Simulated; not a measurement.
# CH3OS at 6 levels of theory: results, times and hardware

CH3OS has 6 atoms, and is taken here with a charge of +1 and with spin multiplicity 1. A run at the CCSD(T)/def2-TZVPP level (146 basis functions) took 10 s, on 2 threads of an AMD EPYC 7B13 (Zen 3).

Neighbour distances: C–S 2.00 Å, C–O 1.25 Å, S–H 1.35 Å, O–H 0.98 Å. Single points, run with an electronic-structure code. Settings: def2-TZVPP (146 functions). Hardware for each run: 2 threads of an AMD EPYC 7B13 (Zen 3).

| Method | Energy (hartree) | Correlation energy (hartree) | HOMO–LUMO gap (eV) | Wall time | Notes |
| --- | --- | --- | --- | --- | --- |
| PBE-D4 | −512.69651 | – | – | 0.90 s |  |
| r²SCAN-D4 | −512.90242 | – | – | 1.6 s |  |
| B3LYP-D4 | −513.01432 | – | – | 1.2 s |  |
| PBE0-D4 | −512.72381 | – | 5.49 | 1.1 s |  |
| ωB97M-V | −512.92809 | – | – | 3.2 s |  |
| CCSD(T) | −512.30484 | −0.60765 | – | 10 s | 7 frozen orbitals |

With matching settings and hardware, ωB97M-V took about 2.0 times as long as r²SCAN-D4, and CCSD(T) about 6.3 times.

The CCSD(T) run was launched with `dft run in.yaml --threads 2 --pin off --events-out ev --progress --plain --max-ram 4352MiB`.

Times are wall-clock times, each measured once on a host shared with other jobs, which makes it rough. The program was a development build of December 2026, and later builds may differ in speed. Unless noted, its times include a search for a lower state from other starts. The results hold for the settings shown, and need not be converged.
